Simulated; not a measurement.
# What HF and r²SCAN cost for InSiH3OCl

InSiH3OCl has 7 atoms, and is taken here with a charge of +1 and with spin multiplicity 1. A run at the r²SCAN-D4/def2-SVP level (91 basis functions) finished in 3.6 s, on 1 thread of an Arm Neoverse V2. Every run below took under ten seconds.

Neighbour distances include: In–Cl 2.60 Å, Si–Cl 2.16 Å, Si–O 1.59 Å, Si–H 1.45 Å. Single points, computed with an electronic-structure code. Hardware for each run: 1 thread of an Arm Neoverse V2.

| Method | Basis | Energy (hartree) | HOMO–LUMO gap (eV) | Wall time | Notes |
| --- | --- | --- | --- | --- | --- |
| r²SCAN-D4 | def2-SVP (91 functions) | −1016.40723 | 5.30 | 3.6 s | no search from other starts; core potential |
| HF | STO-3G (53 functions) | −6498.59229 | – | 0.74 s |  |

No cost ratio is given, since the runs differ in settings.

The r²SCAN-D4/def2-SVP run was launched with `dft run input.yaml --threads 1 --pin off --max-ram 2610MiB --events-out events.jsonl --progress --plain --runs-dir runs`.

Each time is the wall time of a single run on a host shared with other jobs, which makes it rough. The times of the program are those of a development build of December 2026. Unless noted, its times include a search for a lower state from other starts. Results belong to these settings; their convergence is not shown here.
